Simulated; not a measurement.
# C4H3BrNP: results and run times by method

C4H3BrNP (SMILES Brc1cncpc1) has 10 atoms, and is taken here as neutral and with spin multiplicity 1. A run at the CCSD(T)/def2-SVP level (135 basis functions) finished in 18 s, on 4 threads of an Arm Neoverse V2. Every run below took under a minute.

Neighbour distances include: C–Br 1.91 Å, C–P 1.75 Å, C–N 1.33 Å, C–C 1.39 to 1.41 Å. Single points, run with an electronic-structure code. Each run used 4 threads of an Arm Neoverse V2.

| Method | Basis | Energy (hartree) | Correlation energy (hartree) | Wall time | Notes |
| --- | --- | --- | --- | --- | --- |
| MP2 | def2-TZVPP (287 functions) | −3122.11442 | −1.24481 | 6.9 s | 19 frozen orbitals |
| CCSD(T) | def2-SVP (135 functions) | −3121.29856 | −1.09629 | 18 s | 19 frozen orbitals |

No cost ratio is given, since the runs differ in settings.

Another geometry was used too. Neighbour distances include: C–Br 1.92 Å, C–P 1.74 to 1.75 Å, C–N 1.31 to 1.32 Å, C–C 1.38 to 1.39 Å. Single point, run with an electronic-structure code. Settings: def2-SVP (135 functions); no search from other starts. r²SCAN-D4 took 1.7 s on 4 threads of an Arm Neoverse V2. Result: energy −3123.74387 hartree.

The CCSD(T)/def2-SVP run was launched with `dft run input.yaml --threads 4 --pin off --max-ram 7830MiB --events-out events.jsonl --progress --plain --runs-dir runs`.

Each time is the wall time of a single run on a host shared with other jobs, which makes it rough. The times of the program are those of a development build of December 2026. Unless noted, its times include a search for a lower state from other starts. The results hold for the settings shown, and need not be converged.
